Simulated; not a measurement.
# What MP2 and CCSD(T) cost for SiSeOClF

SiSeOClF has 5 atoms, and is taken here as neutral and with spin multiplicity 3, which need not be its ground state. A run at the CCSD(T)/def2-SVP level (96 basis functions) took 48 s, on 1 thread of an Intel Xeon 6975P-C (Granite Rapids). Every run below took under a minute.

Neighbour distances: Si–Se 2.29 Å, Si–Cl 2.04 Å, Si–F 1.61 Å, Si–O 1.60 Å. Single points, computed with an electronic-structure code. Settings: unrestricted. Each run used 1 thread of an Intel Xeon 6975P-C (Granite Rapids).

| Method | Basis | Energy (hartree) | Correlation energy (hartree) | Wall time | Notes |
| --- | --- | --- | --- | --- | --- |
| MP2 | def2-TZVPP (194 functions) | −3323.78454 | −0.97908 | 49 s | 21 frozen orbitals |
| CCSD(T) | def2-SVP (96 functions) | −3322.82514 | −0.82034 | 48 s | 21 frozen orbitals |

No cost ratio is given, since the runs differ in settings.

The CCSD(T)/def2-SVP run was launched with `dft run input.yaml --threads 1 --pin off --max-ram 2610MiB --events-out events.jsonl --progress --plain --runs-dir runs`.

Times are wall-clock times, each measured once on a shared host, where other jobs can slow it. The program was a development build of December 2026, and later builds may differ in speed. Unless noted, its times include a search for a lower state from other starts. The results hold for the settings shown, and need not be converged.
